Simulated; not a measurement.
# How long does HSE06 take for In3P2N?

The system is a crystal of composition In3P2N. A run at the HSE06 level (6 atoms, 4×4×4 k mesh) finished in 5.7 min, on 4 threads of an AMD EPYC (Zen 3). Every run below took under ten minutes.

Cell: 6 atoms, space group Imm2, edges of 6.882 Å, angles of 146.6°, 59.4° and 132.4°, 21.89 Å³ per atom. Single points with forces, stress and bands on a path, computed with an electronic-structure code. Settings: no spin polarisation. Hardware for each run: 4 threads of an AMD EPYC (Zen 3).

| Method | Basis | k mesh | Gap (eV) | Pressure (GPa) | Largest force (eV/Å) | Wall time | Notes |
| --- | --- | --- | --- | --- | --- | --- | --- |
| PBE | PAW, 420 eV | 8×8×8 | none | 2.2 | 0.061 | 27 s | also fields on a grid |
| r²SCAN | PAW, 500 eV | 8×8×8 | none | 0.0 | 0.004 | 34 s |  |
| HSE06 | PAW, 420 eV | 4×4×4 | 0.24 | −0.5 | 0.063 | 5.7 min |  |

No ratio to PBE is drawn for r²SCAN or HSE06, since the runs differ in settings.

Starting cell: 6 atoms, space group Imm2, edges of 6.943 Å, angles of 146.6°, 59.5° and 132.3°, 22.51 Å³ per atom. Relaxation of cell and atoms, computed with an electronic-structure code. Settings: plane waves to 500 eV with PAW; an 8×8×8 k mesh; no spin polarisation. r²SCAN took 2.0 min on 4 threads of an AMD EPYC (Zen 3). Result: relaxed volume 21.89 Å³/atom, no gap.

The HSE06 run was launched with `dft run input.yaml --threads 4 --pin off --max-ram 6451MiB --backend cpu --events-out ev --progress --plain --runs-dir out`.

Times are wall-clock times, each measured once on a shared host, where other jobs can slow it. The program was a development build of December 2026, and later builds may differ in speed. Gaps are read on the k mesh, which can miss the band edges. The results hold for the settings shown, and need not be converged.
